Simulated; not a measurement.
# Timings for C4H5F: PBE, CCSD(T) and more

C4H5F (SMILES C#CCCF) has 10 atoms, and is taken here as neutral and with spin multiplicity 1. A run at the CCSD(T)/def2-SVP level (95 basis functions) finished in 37 s, on 1 thread of an Arm Neoverse V1. Every run below took under five minutes.

Neighbour distances: C–F 1.38 Å, C–C 1.20 to 1.52 Å, C–H 1.06 to 1.10 Å. Single points, run with an electronic-structure code. Settings: def2-SVP (95 functions). Hardware for each run: 1 thread of an Arm Neoverse V1.

| Method | Energy (hartree) | Correlation energy (hartree) | HOMO–LUMO gap (eV) | Wall time | Notes |
| --- | --- | --- | --- | --- | --- |
| PBE | −254.69631 | – | 6.64 | 6.6 s |  |
| SVWN5 | −252.91458 | – | 6.59 | 4.8 s |  |
| r²SCAN | −254.85834 | – | 7.24 | 12 s |  |
| HF | −253.55449 | – | 15.19 | 3.3 s |  |
| B3LYP | −255.00628 | – | 8.40 | 8.1 s |  |
| PBE0 | −254.71740 | – | 8.94 | 7.8 s |  |
| ωB97M-V | −254.89965 | – | 13.20 | 83 s |  |
| MP2 | −254.26486 | −0.71037 | – | 3.9 s | 5 frozen orbitals |
| CCSD(T) | −254.32794 | −0.77345 | – | 37 s | 5 frozen orbitals |

At the same numerical settings on the same kind of machine, r²SCAN took about 1.9 times as long as PBE, ωB97M-V about 13 times and MP2 about 0.59 times. A ratio under one can come from fewer iterations or a quieter host. No ratio to PBE is drawn for CCSD(T), since the runs differ in settings. MP2 gives 92 % of the correlation energy of CCSD(T).

The CCSD(T) run was launched with `dft run input.yaml --threads 1 --pin off --max-ram 2610MiB --events-out events.jsonl --progress --plain --runs-dir runs`.

Times are wall-clock times, each measured once on a host shared with other jobs, which makes it rough. The times of the program are those of a development build of December 2026. Unless noted, its times include a search for a lower state from other starts. Results belong to these settings; their convergence is not shown here.
